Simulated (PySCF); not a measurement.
# How long does PBE0 take for C6H5NO?

C6H5NO (SMILES N#CCC=C=CC=O) has 13 atoms, and is taken here as neutral and with spin multiplicity 1. A TDDFT calculation at the PBE0/def2-SVPD level (203 basis functions) needed 26 s in PySCF, on 1 thread of an Arm Neoverse V1.

Neighbour distances: C–O 1.20 Å, C–N 1.14 Å, C–C 1.29 to 1.51 Å, C–H 1.08 to 1.11 Å. TDDFT calculations with polarisability, computed with PySCF 2.14.0 (with in-house routines). Settings: density fitting. Each run used 1 thread of an Arm Neoverse V1.

| Method | Basis | Lowest singlet excitation (eV) | HOMO–LUMO gap (eV) | Wall time | Notes |
| --- | --- | --- | --- | --- | --- |
| OLYP | 6-311G** (174 functions) | 3.47 | 3.31 | 14 s | 1 singlet; continuum solvent, dichloromethane |
| PBE0 | def2-SVPD (203 functions) | 3.72 | 5.67 | 26 s | 6 singlets and 2 triplets |

No ratio is drawn from the two times, since the runs differ in settings.

Times are wall-clock times, each measured once on a host shared with other jobs, which makes it rough. Results belong to these settings; their convergence is not shown here.
